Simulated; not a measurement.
# What HF and r²SCAN cost for SiSbNH2ClF

SiSbNH2ClF has 7 atoms, and is taken here with a charge of +1 and with spin multiplicity 2. A run at the r²SCAN-D4/def2-SVP level (100 basis functions) needed 4.5 s, on 2 threads of an Intel Xeon Platinum 8259CL (Cascade Lake). Every run below took under ten seconds.

Neighbour distances include: Sb–N 1.88 Å, Si–Cl 1.95 Å, Si–N 1.64 Å, Si–H 1.44 Å. No bond of normal length joins SiSbNHCl and HF, which come within 2.80 Å. Single points, run with an electronic-structure code. Settings: unrestricted. Each one ran with 2 threads of an Intel Xeon Platinum 8259CL (Cascade Lake).

| Method | Basis | Energy (hartree) | Wall time | Notes |
| --- | --- | --- | --- | --- |
| r²SCAN-D4 | def2-SVP (100 functions) | −1145.09490 | 4.5 s | no search from other starts; core potential |
| HF | STO-3G (57 functions) | −7144.30696 | 6.0 s |  |

No ratio is drawn from the two times, since the runs differ in settings. ⟨S²⟩ of the unrestricted determinant reaches 1.71, against 0.75 for a pure spin state.

The r²SCAN-D4/def2-SVP run was launched with `dft run input.yaml --threads 2 --pin off --max-ram 4350MiB --events-out events.jsonl --progress --plain --runs-dir runs`.

Each time is the wall time of a single run on a shared host, where other jobs can slow it. The times of the program are those of a development build of December 2026. Unless noted, its times include a search for a lower state from other starts. The results hold for the settings shown, and need not be converged.
